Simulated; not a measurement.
# Timings for AlSiNH3: HF and r²SCAN

AlSiNH3 (SMILES N=[Si][AlH2]) has 6 atoms, and is taken here as neutral and with spin multiplicity 2. A run at the r²SCAN-D4/def2-SVP level (65 basis functions) finished in 6.3 s, on 1 thread of an Arm Neoverse N1. Every run below took under ten seconds.

Neighbour distances: Al–Si 2.43 Å, Si–N 1.61 Å, Al–H 1.58 to 1.60 Å, N–H 1.01 Å. Single points, run with an electronic-structure code. Settings: unrestricted. Each run used 1 thread of an Arm Neoverse N1.

| Method | Basis | Energy (hartree) | Wall time | Notes |
| --- | --- | --- | --- | --- |
| r²SCAN-D4 | def2-SVP (65 functions) | −588.07611 | 6.3 s | no search from other starts |
| HF | STO-3G (26 functions) | −579.95105 | 0.99 s |  |

No ratio is drawn from the two times, since the runs differ in settings. ⟨S²⟩ of the unrestricted determinant reaches 1.37, against 0.75 for a pure spin state.

The r²SCAN-D4/def2-SVP run was launched with `dft run input.yaml --threads 1 --pin off --max-ram 2610MiB --events-out events.jsonl --progress --plain --runs-dir runs`.

Times are wall-clock times, each measured once on a shared host, where other jobs can slow it. The times of the program are those of a development build of December 2026. Unless noted, its times include a search for a lower state from other starts. Results belong to these settings; their convergence is not shown here.
